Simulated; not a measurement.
ZnNH3O: results and run times by method

ZnNH3O has 6 atoms, and is taken here with a charge of +1 and with spin multiplicity 2. A run at the CCSD(T)/def2-SVP level (74 basis functions) needed 23 s, on 1 thread of an AMD EPYC 9R45 (Zen 5). Every run below took under a minute.

Neighbour distances: Zn–O 1.77 Å, Zn–N 1.81 Å, O–H 0.96 Å, N–H 1.01 Å. Single points, computed with an electronic-structure code. Settings: unrestricted. Each run used 1 thread of an AMD EPYC 9R45 (Zen 5).

Method   Basis                    Energy (hartree)  Correlation energy (hartree)  Wall time  Notes
PBE      def2-SVP (74 functions)  −1910.07914       –                             5.4 s
SVWN5    def2-SVP (74 functions)  −1906.60472       –                             2.6 s
r²SCAN   def2-SVP (74 functions)  −1910.41609       –                             12 s
HF       def2-SVP (74 functions)  −1908.23085       –                             1.4 s
B3LYP    6-31G* (72 functions)    −1910.57723       –                             9.0 s
PBE0     def2-SVP (74 functions)  −1910.09846       –                             6.9 s
MP2      def2-SVP (74 functions)  −1908.92627       −0.69542                      1.8 s      7 frozen orbitals
CCSD(T)  def2-SVP (74 functions)  −1908.93803       −0.70718                      23 s       7 frozen orbitals

No ratio to PBE/def2-SVP is drawn for the higher levels, because of different settings or searches for a lower state. MP2/def2-SVP gives 98 % of the correlation energy of CCSD(T)/def2-SVP.

The CCSD(T)/def2-SVP run was launched with:
    dft run molecule.yaml --threads 1 --pin off --max-ram 2610MiB --events-out events.jsonl --progress --plain --runs-dir runs

Each time is the wall time of a single run on a host shared with other jobs, which makes it rough. The program was a development build of December 2026, and later builds may differ in speed. Unless noted, its times include a search for a lower state from other starts. The results hold for the settings shown, and need not be converged.
